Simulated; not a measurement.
How long does r²SCAN take for C4HK?

C4HK has 6 atoms, and is taken here as neutral and with spin multiplicity 1. A run at the r²SCAN-D4/def2-SVP level (85 basis functions) finished in 1.3 s, on 2 threads of an Arm Neoverse V2. Every run below took under ten seconds.

Neighbour distances: K–C 2.47 to 3.09 Å, C–C 1.22 to 1.64 Å, C–H 1.05 Å. Single points, run with an electronic-structure code. Each one ran with 2 threads of an Arm Neoverse V2.

Method     Basis                    Energy (hartree)  Wall time  Notes
r²SCAN-D4  def2-SVP (85 functions)  −752.41988        1.3 s      no search from other starts
HF         STO-3G (34 functions)    −742.98396        0.12 s

No cost ratio is given, since the runs differ in settings.

The r²SCAN-D4/def2-SVP run was launched with:
    dft run input.yaml --threads 2 --pin off --max-ram 4350MiB --events-out events.jsonl --progress --plain --runs-dir runs

Each time is the wall time of a single run on a shared host, where other jobs can slow it. The program was a development build of December 2026, and later builds may differ in speed. Unless noted, its times include a search for a lower state from other starts. The results hold for the settings shown, and need not be converged.
